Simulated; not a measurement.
The cost of calculations on Rh4

Rh4 has 4 atoms, and is taken here with a charge of +1 and with spin multiplicity 2. A run at the RPA@PBE/def2-TZVP level (160 basis functions) took 19 s, on 4 threads of an Arm Neoverse V2, building on an earlier run. Every run below took under five minutes.

Neighbour distances: Rh–Rh 2.33 to 2.49 Å. Single points, computed with an electronic-structure code. Settings: def2-TZVP (160 functions); unrestricted; no search from other starts; core potential; started from an earlier run. Each run used 4 threads of an Arm Neoverse V2.

Method        Energy (hartree)  Correlation energy (hartree)  Wall time  Notes
PBE-D4        −442.14651        –                             19 s
r²SCAN-D4     −442.17462        –                             55 s       also forces
B3LYP-D4      −442.13143        –                             32 s
CAM-B3LYP-D4  −441.75210        –                             61 s
PBE0-D4       −441.91793        –                             31 s
B2PLYP        −441.37831        –                             2.6 min    no frozen orbitals
MP2           −440.43810        −1.75126                      52 s       no frozen orbitals
RPA@PBE       −441.11598        −2.85117                      19 s       no frozen orbitals

No ratio to PBE-D4 is drawn for the higher levels, because of different settings or a start from an earlier run. ⟨S²⟩ of the unrestricted determinant reaches 4.17, against 0.75 for a pure spin state.

The RPA@PBE run was launched with:
    dft run in.yaml --threads 4 --pin off --events-out ev --progress --plain --max-ram 3916MiB

Each time is the wall time of a single run on a host shared with other jobs, which makes it rough. The times of the program are those of a development build of December 2026. The results hold for the settings shown, and need not be converged.
